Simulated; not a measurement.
BePd2Si2: results and run times by method

The system is a crystal of composition BePd2Si2. A relaxation of cell and atoms at the r²SCAN level (5 atoms, 14×14×14 k mesh) took 3.7 min, on 1 thread of an Arm Neoverse V1.

Starting cell: 5 atoms, space group I4/mmm, edges of 5.774 Å, angles of 140.7°, 140.7° and 56.8°, 15.31 Å³ per atom. Relaxation of cell and atoms, computed with an electronic-structure code. Settings: plane waves to 500 eV with PAW; a 14×14×14 k mesh; no spin polarisation. r²SCAN took 3.7 min on 1 thread of an Arm Neoverse V1. Result: relaxed volume 15.36 Å³/atom, no gap.

Starting cell: 5 atoms, space group I4/mmm, edges of 5.747 Å, angles of 140.6°, 140.6° and 56.9°, 15.14 Å³ per atom. Relaxation of cell and atoms, run with an electronic-structure code. Settings: plane waves to 420 eV with PAW; a 14×14×14 k mesh; no spin polarisation. PBEsol took 97 s on 1 thread of an Arm Neoverse V2. Result: relaxed volume 15.13 Å³/atom, no gap.

The r²SCAN run was launched with:
    dft run input.yaml --threads 1 --pin off --max-ram 2560MiB --backend cpu --events-out ev --progress --plain --runs-dir out

Times are wall-clock times, each measured once on a shared host, where other jobs can slow it. The times of the program are those of a development build of December 2026. Results belong to these settings; their convergence is not shown here.
